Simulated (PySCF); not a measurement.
# C7H4N2: results and run times by method

C7H4N2 (SMILES C#CC1=CC(C#N)C=N1) has 13 atoms, and is taken here as neutral and with spin multiplicity 1. An NMR calculation at the PBE0/pcSseg-1 level (173 basis functions) took 18 s in PySCF, on 1 thread of an Arm Neoverse V1. Every run below took under a minute.

Neighbour distances: C–N 1.14 to 1.41 Å, C–C 1.20 to 1.52 Å, C–H 1.05 to 1.10 Å. NMR calculations, computed with PySCF 2.14.0 (with in-house routines). Settings: pcSseg-1 (173 functions); density fitting. Each run used 1 thread of an Arm Neoverse V1.
- PBE0: 18 s; mean C shielding 73.2 ppm, mean H shielding 26.26 ppm, HOMO–LUMO gap 5.24 eV
- ωB97X-D: 24 s; mean C shielding 72.9 ppm, mean H shielding 26.42 ppm, HOMO–LUMO gap 8.78 eV

Times are wall-clock times, each measured once on a host shared with other jobs, which makes it rough. The results hold for the settings shown, and need not be converged.
